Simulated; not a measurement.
# HfSi5: results and run times by method

HfSi5 has 6 atoms, and is taken here as neutral and with spin multiplicity 1. A run at the CCSD(T)/def2-TZVP level (225 basis functions) needed 94 s, on 4 threads of an Arm Neoverse V2, building on an earlier run. Every run below took under five minutes.

Neighbour distances: Hf–Si 2.51 to 2.64 Å, Si–Si 2.38 to 2.52 Å. Single points, run with an electronic-structure code. Settings: def2-TZVP (225 functions); no search from other starts; core potential; started from an earlier run. Each one ran with 4 threads of an Arm Neoverse V2.
- BLYP-D4: 3.5 s; energy −1495.47069 hartree, HOMO–LUMO gap 0.96 eV
- revPBE-D4: 3.6 s; energy −1495.28498 hartree, HOMO–LUMO gap 1.09 eV
- r²SCAN-D4: 9.0 s; energy −1495.37493 hartree, HOMO–LUMO gap 1.31 eV
- PBE0-D4: 5.5 s; energy −1494.87996 hartree, HOMO–LUMO gap 2.42 eV
- RPA@PBE (25 frozen orbitals): 7.5 s; energy −1493.30064 hartree, correlation energy −1.36355 hartree
- CCSD(T) (25 frozen orbitals): 94 s; energy −1492.97571 hartree, correlation energy −0.95859 hartree

No ratio to BLYP-D4 is drawn for the higher levels, because of a start from an earlier run.

The CCSD(T) run was launched with `dft run in.yaml --threads 4 --pin off --events-out ev --progress --plain --max-ram 4787MiB`.

Each time is the wall time of a single run on a shared host, where other jobs can slow it. The times of the program are those of a development build of December 2026. The results hold for the settings shown, and need not be converged.
